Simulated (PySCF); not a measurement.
# How long does PBE0 take for C5H4ClFSe?

C5H4ClFSe (SMILES FCCC#CC(Cl)=[Se]) has 12 atoms, and is taken here as neutral and with spin multiplicity 1. An NMR calculation at the PBE0/6-31G* level (142 basis functions) finished in 16 s in PySCF, on 1 thread of an Arm Neoverse V2.

Neighbour distances include: C–Se 1.77 Å, C–Cl 1.73 Å, C–F 1.37 Å, C–C 1.21 to 1.53 Å. NMR calculations, run with PySCF 2.14.0 (with in-house routines). Settings: density fitting. Hardware for each run: 1 thread of an Arm Neoverse V2.

| Method | Basis | Mean C shielding (ppm) | Mean H shielding (ppm) | HOMO–LUMO gap (eV) | Wall time |
| --- | --- | --- | --- | --- | --- |
| KT2 | pcSseg-1 (187 functions) | 85.5 | 27.48 | 1.62 | 28 s |
| CAM-B3LYP | pcSseg-1 (187 functions) | 73.9 | 27.73 | 5.66 | 39 s |
| PBE0 | 6-31G* (142 functions) | 96.8 | 28.40 | 3.38 | 16 s |

On like hardware and at like settings, CAM-B3LYP/pcSseg-1 took about 1.4 times as long as KT2/pcSseg-1. No ratio to KT2/pcSseg-1 is drawn for PBE0/6-31G*, since the runs differ in settings.

Each time is the wall time of a single run on a host shared with other jobs, which makes it rough. The results hold for the settings shown, and need not be converged.
